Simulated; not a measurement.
# C2H10N2Si at 8 levels of theory: results, times and hardware

C2H10N2Si (SMILES CNC(N)[SiH3]) has 15 atoms, and is taken here as neutral and with spin multiplicity 1. A run at the CCSD(T)/def2-TZVPP level (306 basis functions) took 17 min, on 4 threads of an Arm Neoverse V1.

Neighbour distances include: Si–C 1.91 Å, C–N 1.44 to 1.46 Å, Si–H 1.49 Å, N–H 1.01 Å. Single points, computed with an electronic-structure code. Hardware for each run: 4 threads of an Arm Neoverse V1.

| Method | Basis | Energy (hartree) | Correlation energy (hartree) | HOMO–LUMO gap (eV) | Dipole (D) | Wall time | Notes |
| --- | --- | --- | --- | --- | --- | --- | --- |
| PBE-D4 | def2-TZVPP (306 functions) | −480.89438 | – | 4.82 | 1.40 | 3.8 s | also forces |
| r²SCAN-D4 | def2-TZVPP (306 functions) | −481.14653 | – | 5.52 | 1.39 | 7.0 s | also forces |
| PBE0-D4 | def2-TZVPP (306 functions) | −480.94491 | – | 6.96 | – | 4.1 s |  |
| ωB97M-V | def2-TZVPP (306 functions) | −481.16554 | – | 10.81 | 1.33 | 17 s | also forces |
| ωB97X-V | def2-TZVPP (306 functions) | −481.18489 | – | 11.25 | – | 11 s |  |
| B2PLYP | def2-TZVPP (306 functions) | −480.99606 | – | – | – | 8.5 s | 9 frozen orbitals |
| MP2 | def2-QZVPP (598 functions) | −480.43697 | −0.97315 | – | – | 41 s | 9 frozen orbitals |
| CCSD(T) | def2-TZVPP (306 functions) | −480.44974 | −1.00435 | – | – | 17 min | 9 frozen orbitals |

On like hardware and at like settings, r²SCAN-D4/def2-TZVPP took about 1.9 times as long as PBE-D4/def2-TZVPP, and ωB97M-V/def2-TZVPP about 4.4 times. No ratio to PBE-D4/def2-TZVPP is drawn for the other higher levels, since the runs differ in settings.

The CCSD(T)/def2-TZVPP run was launched with `dft run in.yaml --threads 4 --pin off --events-out ev --progress --plain --max-ram 10444MiB`.

Times are wall-clock times, each measured once on a host shared with other jobs, which makes it rough. The times of the program are those of a development build of December 2026. Unless noted, its times include a search for a lower state from other starts. The results hold for the settings shown, and need not be converged.
